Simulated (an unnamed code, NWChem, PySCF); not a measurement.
What PBE and CCSD(T) cost for C2H5AlClF

C2H5AlClF (SMILES [F][AlH][CH2]CCl) has 10 atoms, and is taken here as neutral and with spin multiplicity 1. A run at the CCSD(T)/def2-TZVPP level (247 basis functions) took 59 s in the unnamed code, on 4 threads of an Intel Xeon Platinum 8581C (Emerald Rapids).

Neighbour distances include: C–Cl 1.80 Å, Al–F 1.65 Å, Al–C 1.95 Å, C–C 1.51 Å. Single points, run with the unnamed code. Each one ran with 4 threads of an Intel Xeon Platinum 8581C (Emerald Rapids).

Method     Basis                       Energy (hartree)  Correlation energy (hartree)  HOMO–LUMO gap (eV)  Dipole (D)  Wall time  Notes
PBE-D4     def2-TZVPP (247 functions)  −881.34021        –                             4.79                1.58        1.6 s      also forces
r²SCAN-D4  def2-TZVPP (247 functions)  −881.72083        –                             5.45                1.69        2.7 s      also forces
B3LYP-D4   def2-TZVPP (247 functions)  −881.92311        –                             6.41                1.67        3.1 s      also forces
PBE0-D4    def2-TZVPP (247 functions)  −881.41292        –                             6.89                –           2.0 s
ωB97X-V    def2-TZVPP (247 functions)  −881.70375        –                             11.15               –           4.4 s
B2PLYP     def2-TZVPP (247 functions)  −881.49488        –                             –                   –           3.6 s      13 frozen orbitals
MP2        def2-QZVPP (461 functions)  −880.64331        −0.93776                      –                   –           14 s       13 frozen orbitals
CCSD(T)    def2-TZVPP (247 functions)  −880.61954        −0.94283                      –                   –           59 s       13 frozen orbitals

With matching settings and hardware, r²SCAN-D4/def2-TZVPP took about 1.7 times as long as PBE-D4/def2-TZVPP, and B3LYP-D4/def2-TZVPP about 1.9 times. No ratio to PBE-D4/def2-TZVPP is drawn for the other higher levels, since the runs differ in settings.

Neighbour distances include: C–Cl 1.80 Å, Al–F 1.65 Å, Al–C 1.95 Å, C–C 1.51 Å. Single points with forces, run with PySCF 2.14.0. Each run used 1 thread of an Intel Xeon at 2.7 GHz.

Method  Basis                      Energy (hartree)  HOMO–LUMO gap (eV)  Dipole (D)
PBE     def2-SVPD (154 functions)  −880.89519        4.84                1.76
TPSS    6-311+G** (156 functions)  −881.89678        5.05                1.84
HF      def2-SVP (103 functions)   −879.21561        12.79               1.86
PBE0    def2-SVP (103 functions)   −880.94632        6.87                1.59

The geometry is the same as just above. Single points with forces, computed with NWChem 7.3.0. Hardware for each run: 1 thread of an Intel Xeon Platinum 8259CL (Cascade Lake).

Method  Basis                     Energy (hartree)  HOMO–LUMO gap (eV)  Dipole (D)
BP86    6-311G** (136 functions)  −881.88948        4.96                1.78
TPSS    6-311+G**                 −881.89678        –                   –
HF      def2-SVP (103 functions)  −879.21561        –                   –
PBE0    def2-SVP (103 functions)  −880.94632        –                   1.59

No ratio to BP86/6-311G** is drawn for TPSS/6-311+G** or PBE0/def2-SVP, since the runs differ in settings.

The CCSD(T)/def2-TZVPP run was launched with:
    dft run in.yaml --threads 4 --pin off --events-out ev --progress --plain --max-ram 10444MiB

Times are wall-clock times, each measured once on a shared host, where other jobs can slow it. The times of the unnamed code are those of a development build of December 2026. Unless noted, its times include a search for a lower state from other starts. Results belong to these settings; their convergence is not shown here.
